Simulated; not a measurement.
# The cost of calculations on C4H13ClHfN2O

C4H13ClHfN2O has 22 atoms, and is taken here as neutral and with spin multiplicity 1. A run at the CCSD(T)/def2-TZVPP level (497 basis functions) took 44 s, on one NVIDIA H100 GPU and 4 threads of an AMD EPYC 7R13 (Zen 3).

Neighbour distances include: Hf–Cl 2.40 Å, Hf–O 1.93 Å, Hf–N 2.02 to 2.03 Å, Hf–C 2.95 Å. Single points, run with an electronic-structure code. Settings: core potential. Each one ran with one NVIDIA H100 GPU and 4 threads of an AMD EPYC 7R13 (Zen 3).

| Method | Basis | Energy (hartree) | Correlation energy (hartree) | HOMO–LUMO gap (eV) | Dipole (D) | Wall time | Notes |
| --- | --- | --- | --- | --- | --- | --- | --- |
| BLYP-D4 | def2-TZVPP (497 functions) | −853.43830 | – | 4.41 | – | 2.9 s |  |
| revPBE-D4 | def2-TZVPP (497 functions) | −853.47225 | – | 4.44 | – | 2.7 s |  |
| B97M-V | def2-TZVPP (497 functions) | −853.42134 | – | 4.90 | – | 4.2 s |  |
| r²SCAN-D4 | def2-TZVPP (497 functions) | −853.37046 | – | 4.87 | 3.28 | 4.1 s | also forces |
| HSE06-D4 | def2-TZVPP (497 functions) | −852.98429 | – | 5.74 | – | 3.7 s |  |
| LC-ωPBE | def2-TZVPP (497 functions) | −853.25119 | – | 11.02 | – | 3.1 s |  |
| PBE0-D4 | def2-TZVPP (497 functions) | −853.01334 | – | 6.49 | – | 2.7 s |  |
| B2PLYP | def2-TZVPP (497 functions) | −853.04854 | – | – | – | 4.4 s | 12 frozen orbitals |
| MP2 | def2-QZVPP (940 functions) | −852.22750 | −2.05313 | – | – | 7.0 s | 12 frozen orbitals |
| RPA@PBE | def2-TZVPP (497 functions) | −853.05036 | −3.02173 | – | – | 4.6 s | 12 frozen orbitals |
| CCSD(T) | def2-TZVPP (497 functions) | −852.18234 | −2.03760 | – | – | 44 s | 12 frozen orbitals |

No ratio to BLYP-D4/def2-TZVPP is drawn for the higher levels, because of different settings or a GPU on a shared host.

The CCSD(T)/def2-TZVPP run was launched with `dft run in.yaml --threads 4 --pin off --events-out ev --progress --plain --max-ram 46080MiB --backend cuda --devices 0, --max-vram 37GiB`.

Times are wall-clock times, each measured once on a host shared with other jobs, which makes it rough. Other jobs may have used the GPU too. The times of the program are those of a development build of December 2026. Unless noted, its times include a search for a lower state from other starts. The results hold for the settings shown, and need not be converged.
